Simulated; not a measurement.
# The cost of calculations on C4H7N3S

C4H7N3S (SMILES CSc1n[nH]nc1C) has 15 atoms, and is taken here as neutral and with spin multiplicity 1. A run at the CCSD(T)/def2-SVP level (151 basis functions) took 29 s, on 4 threads of an Intel Xeon Platinum 8259CL (Cascade Lake). Every run below took under a minute.

Neighbour distances include: C–S 1.76 to 1.82 Å, N–N 1.32 to 1.33 Å, C–N 1.33 Å, C–C 1.43 to 1.49 Å. Single points, computed with an electronic-structure code. Each one ran with 4 threads of an Intel Xeon Platinum 8259CL (Cascade Lake).
- MP2 (def2-TZVPP, 357 functions; 12 frozen orbitals): 12 s; energy −717.95844 hartree, correlation energy −1.44865 hartree
- CCSD(T) (def2-SVP, 151 functions; 12 frozen orbitals): 29 s; energy −717.27825 hartree, correlation energy −1.27059 hartree

No cost ratio is given, since the runs differ in settings.

Another geometry was used too. Neighbour distances include: C–S 1.74 to 1.81 Å, N–N 1.32 Å, C–N 1.32 to 1.33 Å, C–C 1.42 to 1.48 Å. Single point, run with an electronic-structure code. Settings: def2-SVP (151 functions); no search from other starts. r²SCAN-D4 took 1.9 s on 4 threads of an Intel Xeon Platinum 8259CL (Cascade Lake). Result: energy −718.49368 hartree.

The CCSD(T)/def2-SVP run was launched with `dft run input.yaml --threads 4 --pin off --max-ram 7830MiB --events-out events.jsonl --progress --plain --runs-dir runs`.

Times are wall-clock times, each measured once on a host shared with other jobs, which makes it rough. The program was a development build of December 2026, and later builds may differ in speed. Unless noted, its times include a search for a lower state from other starts. Results belong to these settings; their convergence is not shown here.
